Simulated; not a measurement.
C4H12N2: results and run times by method

C4H12N2 has 18 atoms, and is taken here with a charge of +1 and with spin multiplicity 2. A run at the CCSD(T)/def2-TZVPP level (354 basis functions) finished in 2.1 min, on one NVIDIA H100 GPU and 2 threads of an AMD EPYC 7R13 (Zen 3). Every run below took under five minutes.

Neighbour distances: C–N 1.45 to 1.46 Å, C–C 1.52 to 1.53 Å, N–H 1.01 Å, C–H 1.09 to 1.10 Å. Single points, run with an electronic-structure code. Settings: unrestricted. Hardware for each run: one NVIDIA H100 GPU and 2 threads of an AMD EPYC 7R13 (Zen 3).

Method     Basis                       Energy (hartree)  Correlation energy (hartree)  Wall time  Notes
PBE-D4     def2-TZVPP (354 functions)  −268.60626        –                             13 s
r²SCAN-D4  def2-TZVPP (354 functions)  −268.79058        –                             9.0 s
B3LYP-D4   def2-TZVPP (354 functions)  −268.97019        –                             5.5 s
PBE0-D4    def2-TZVPP (354 functions)  −268.62819        –                             3.9 s
ωB97M-V    def2-TZVPP (354 functions)  −268.79004        –                             17 s
B2PLYP     def2-TZVPP (354 functions)  −268.69454        –                             13 s       6 frozen orbitals
MP2        def2-QZVPP (702 functions)  −268.32557        −1.15591                      14 s       6 frozen orbitals
CCSD(T)    def2-TZVPP (354 functions)  −268.36351        −1.20653                      2.1 min    6 frozen orbitals

No ratio to PBE-D4/def2-TZVPP is drawn for the higher levels, because of different settings or searches for a lower state. The T1 diagnostic reaches 0.061, so coupled cluster is less dependable here than usual.

The CCSD(T)/def2-TZVPP run was launched with:
    dft run in.yaml --threads 2 --pin off --events-out ev --progress --plain --max-ram 22528MiB --backend cuda --devices 0, --max-vram 18GiB

Times are wall-clock times, each measured once on a shared host, where other jobs can slow it. Other jobs may have used the GPU too. The times of the program are those of a development build of December 2026. Unless noted, its times include a search for a lower state from other starts. The results hold for the settings shown, and need not be converged.
